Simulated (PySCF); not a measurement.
# The cost of calculations on C6H10ClF

C6H10ClF (SMILES CC1(C)C(F)C1(C)Cl) has 18 atoms, and is taken here as neutral and with spin multiplicity 1. An NMR calculation at the PBE0/pcSseg-1 level (193 basis functions) took 54 s in PySCF, on 1 thread of an Arm Neoverse N1.

Neighbour distances: C–Cl 1.77 Å, C–F 1.36 Å, C–C 1.51 to 1.52 Å, C–H 1.08 to 1.09 Å. NMR calculations, run with PySCF 2.14.0 (with in-house routines). Settings: density fitting. Each run used 1 thread of an Arm Neoverse N1.

| Method | Basis | Mean C shielding (ppm) | Mean H shielding (ppm) | HOMO–LUMO gap (eV) | Wall time | Notes |
| --- | --- | --- | --- | --- | --- | --- |
| HCTH407 | MINI (54 functions) | 187.9 | 29.25 | 6.15 | 15 s |  |
| PBE0 | pcSseg-1 (193 functions) | 148.0 | 30.14 | 8.23 | 54 s | also field gradients |

No ratio is drawn from the two times, since the runs differ in settings.

Each time is the wall time of a single run on a shared host, where other jobs can slow it. The results hold for the settings shown, and need not be converged.
